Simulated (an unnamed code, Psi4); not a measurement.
# What PBE and CCSD(T) cost for CH4In

CH4In has 6 atoms, and is taken here as neutral and with spin multiplicity 2. A run at the CCSD(T)/def2-TZVPP level (137 basis functions) needed 45 s in the unnamed code, on 2 threads of an Arm Neoverse V2.

Neighbour distances: In–C 2.19 Å, In–H 1.77 Å, C–H 1.09 Å. Single points, computed with the unnamed code. Settings: def2-TZVPP (137 functions); unrestricted; core potential. Each one ran with 2 threads of an Arm Neoverse V2.

| Method | Energy (hartree) | Correlation energy (hartree) | Wall time | Notes |
| --- | --- | --- | --- | --- |
| PBE-D4 | −230.55348 | – | 1.8 s |  |
| r²SCAN-D4 | −230.65602 | – | 4.5 s |  |
| B3LYP-D4 | −230.69194 | – | 2.4 s |  |
| PBE0-D4 | −230.56069 | – | 2.2 s |  |
| ωB97M-V | −230.52357 | – | 8.5 s |  |
| CCSD(T) | −229.86928 | −0.48887 | 45 s | 5 frozen orbitals |

No ratio to PBE-D4 is drawn for the higher levels, because of different settings or searches for a lower state.

Neighbour distances: In–C 2.19 Å, In–H 1.77 Å, C–H 1.09 Å. Single points, run with Psi4 1.11. Settings: unrestricted. Each one ran with 1 thread of an AMD EPYC 9R45 (Zen 5).

| Method | Basis | Energy (hartree) | Dipole (D) | Notes |
| --- | --- | --- | --- | --- |
| PBE | 3-21G | −5757.21928 | 0.80 | also forces |
| HF | 3-21G | −5754.66731 | 0.64 |  |
| PBE0 | def2-SVPD (84 functions) | −230.50710 | 0.69 | core potential |

No ratio to PBE/3-21G is drawn for PBE0/def2-SVPD, since the runs differ in settings.

The CCSD(T)/def2-TZVPP run was launched with `dft run in.yaml --threads 2 --pin off --events-out ev --progress --plain --max-ram 4352MiB`.

Each time is the wall time of a single run on a host shared with other jobs, which makes it rough. The times of the unnamed code are those of a development build of December 2026. Unless noted, its times include a search for a lower state from other starts. Results belong to these settings; their convergence is not shown here.
